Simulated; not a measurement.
# Sn4H7 at 8 levels of theory: results, times and hardware

Sn4H7 has 11 atoms, and is taken here with a charge of −1 and with spin multiplicity 1. A run at the CCSD(T)/def2-SVPD level (184 basis functions) finished in 3.7 min, on 4 threads of an Arm Neoverse V2, building on an earlier run. Every run below took under five minutes.

Neighbour distances: Sn–Sn 2.92 to 3.20 Å, Sn–H 1.74 to 1.88 Å. Single points, computed with an electronic-structure code. Settings: no search from other starts; core potential; started from an earlier run. Each run used 4 threads of an Arm Neoverse V2.

| Method | Basis | Energy (hartree) | Correlation energy (hartree) | HOMO–LUMO gap (eV) | Wall time | Notes |
| --- | --- | --- | --- | --- | --- | --- |
| PBE-D4 | def2-TZVPD (287 functions) | −861.48486 | – | 2.44 | 6.5 s | also forces |
| B97M-V | def2-TZVPD (287 functions) | −861.49361 | – | 2.54 | 25 s |  |
| r²SCAN-D4 | def2-TZVPD (287 functions) | −861.81240 | – | 2.73 | 11 s |  |
| HF | def2-TZVPD (287 functions) | −857.49073 | – | 6.71 | 7.5 s |  |
| B3LYP-D4 | def2-TZVPD (287 functions) | −861.81533 | – | 3.27 | 12 s |  |
| PBE0-D4 | def2-TZVPD (287 functions) | −861.51680 | – | 3.63 | 14 s |  |
| MP2 | def2-TZVPD (287 functions) | −858.84068 | −1.34992 | – | 14 s | 16 frozen orbitals |
| CCSD(T) | def2-SVPD (184 functions) | −858.06652 | −0.60582 | – | 3.7 min | 16 frozen orbitals |

No ratio to PBE-D4/def2-TZVPD is drawn for the higher levels, since the runs differ in settings.

The CCSD(T)/def2-SVPD run was launched with `dft run in.yaml --threads 4 --pin off --events-out ev --progress --plain --max-ram 4787MiB`.

Times are wall-clock times, each measured once on a host shared with other jobs, which makes it rough. The times of the program are those of a development build of December 2026. Results belong to these settings; their convergence is not shown here.
